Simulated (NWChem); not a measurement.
# Timings for C3H3FO: HF and B3LYP

C3H3FO (SMILES [CH2+][C](F)C=O) has 8 atoms, and is taken here with a charge of +1 and with spin multiplicity 2. A run at the B3LYP/6-31G* level (81 basis functions) needed 43 s in NWChem, on 1 thread of an AMD EPYC 9R45 (Zen 5).

Neighbour distances: C–F 1.31 Å, C–O 1.17 Å, C–C 1.32 to 1.52 Å, C–H 1.08 to 1.12 Å. Single points with forces, computed with NWChem 7.3.0. Settings: unrestricted. Each run used 1 thread of an AMD EPYC 9R45 (Zen 5).

| Method | Basis | Energy (hartree) | Wall time | Notes |
| --- | --- | --- | --- | --- |
| HF | 3-21G (51 functions) | −287.65899 | 5.7 s |  |
| B3LYP | 6-31G* (81 functions) | −290.76259 | 43 s | Cartesian functions |

No cost ratio is given, since the runs differ in settings. ⟨S²⟩ of the unrestricted determinant reaches 0.93, against 0.75 for a pure spin state.

The B3LYP/6-31G* run was launched with `nwchem work.nw > work.out`.

Times are wall-clock times, each measured once on a host shared with other jobs, which makes it rough. Results belong to these settings; their convergence is not shown here.
